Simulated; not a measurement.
# What PBE and PBE0 cost for Ca2Te2

Ca2Te2 has 4 atoms, and is taken here with a charge of −1 and with spin multiplicity 2. A run at the PBE0-D4/def2-TZVPD level (190 basis functions) finished in 9.0 s, on 4 threads of an Arm Neoverse V2. Every run below took under a minute.

Neighbour distances: Ca–Te 2.89 Å, Ca–Ca 3.46 Å. Single points, computed with an electronic-structure code. Settings: def2-TZVPD (190 functions); unrestricted; no search from other starts; core potential. Each one ran with 4 threads of an Arm Neoverse V2.

| Method | Energy (hartree) | Wall time | Notes |
| --- | --- | --- | --- |
| PBE-D4 | −1891.01657 | 5.5 s | started from an earlier run |
| r²SCAN-D4 | −1891.61049 | 14 s | started from an earlier run |
| PBE0-D4 | −1891.14254 | 9.0 s |  |

No ratio to PBE-D4 is drawn for r²SCAN-D4 or PBE0-D4, because of different settings or a start from an earlier run. The highest filled level lies above zero in at least one run, where the extra charge is then held only by the finite basis.

The PBE0-D4 run was launched with `dft run in.yaml --threads 4 --pin off --events-out ev --progress --plain --max-ram 4787MiB`.

Each time is the wall time of a single run on a shared host, where other jobs can slow it. The program was a development build of December 2026, and later builds may differ in speed. The results hold for the settings shown, and need not be converged.
